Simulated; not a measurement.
# How long does r²SCAN take for InAl5As6?

The system is a crystal of composition InAl5As6. A run at the r²SCAN level (12 atoms, 6×6×6 k mesh) took 2.6 min, on 4 threads of an Intel Xeon Platinum 8488C (Sapphire Rapids). Every run below took under five minutes.

Cell: 12 atoms, space group R3, edges of 7.873 Å, angles of 53.5°, 24.37 Å³ per atom. Single points with forces and stress, run with an electronic-structure code. Settings: no spin polarisation. Each run used 4 threads of an Intel Xeon Platinum 8488C (Sapphire Rapids).
- PBE (plane waves to 420 eV with PAW; 3×3×3 mesh): 2.4 s; gap 1.34 eV, pressure 0.0 GPa, largest force 0.006 eV/Å
- r²SCAN (plane waves to 500 eV with PAW; 6×6×6 mesh; also bands on a path, DOS, populations and fields on a grid): 2.6 min; gap 1.87 eV, pressure −1.9 GPa, largest force 0.058 eV/Å

No ratio is drawn from the two times, since the runs differ in settings.

The r²SCAN run was launched with `dft run input.yaml --threads 4 --pin off --max-ram 8192MiB --backend cpu --events-out ev --progress --plain --runs-dir out`.

Times are wall-clock times, each measured once on a host shared with other jobs, which makes it rough. The program was a development build of December 2026, and later builds may differ in speed. Gaps are read on the k mesh, which can miss the band edges. Results belong to these settings; their convergence is not shown here.
